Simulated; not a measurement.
# How long does CCSD(T) take for WB6?

WB6 has 7 atoms, and is taken here with a charge of +1 and with spin multiplicity 2. A run at the CCSD(T)/def2-SVP level (116 basis functions) needed 17 s, on 4 threads of an AMD EPYC 9R45 (Zen 5), building on an earlier run. Every run below took under a minute.

Neighbour distances: W–B 1.97 to 2.04 Å, B–B 1.54 to 1.78 Å. Single points, computed with an electronic-structure code. Settings: unrestricted; no search from other starts; core potential; started from an earlier run. Hardware for each run: 4 threads of an AMD EPYC 9R45 (Zen 5).

| Method | Basis | Energy (hartree) | Correlation energy (hartree) | Wall time | Notes |
| --- | --- | --- | --- | --- | --- |
| PBE-D4 | def2-TZVP (226 functions) | −215.51243 | – | 2.0 s | also forces |
| r²SCAN-D4 | def2-TZVP (226 functions) | −215.63508 | – | 4.1 s |  |
| PBE0-D4 | def2-TZVP (226 functions) | −215.46538 | – | 5.5 s |  |
| ωB97M-V | def2-TZVP (226 functions) | −215.49868 | – | 19 s |  |
| ωB97X-V | def2-TZVP (226 functions) | −215.55975 | – | 17 s |  |
| B2PLYP | def2-TZVP (226 functions) | −215.37240 | – | 5.5 s | 6 frozen orbitals |
| MP2 | def2-TZVP (226 functions) | −214.80568 | −0.81402 | 3.8 s | 6 frozen orbitals |
| CCSD(T) | def2-SVP (116 functions) | −214.60549 | −0.78508 | 17 s | 6 frozen orbitals |

No ratio to PBE-D4/def2-TZVP is drawn for the higher levels, since the runs differ in settings. ⟨S²⟩ of the unrestricted determinant reaches 3.09, against 0.75 for a pure spin state. The T1 diagnostic reaches 0.075, so coupled cluster is less dependable here than usual.

The CCSD(T)/def2-SVP run was launched with `dft run in.yaml --threads 4 --pin off --events-out ev --progress --plain --max-ram 4787MiB`.

Each time is the wall time of a single run on a host shared with other jobs, which makes it rough. The program was a development build of December 2026, and later builds may differ in speed. The results hold for the settings shown, and need not be converged.
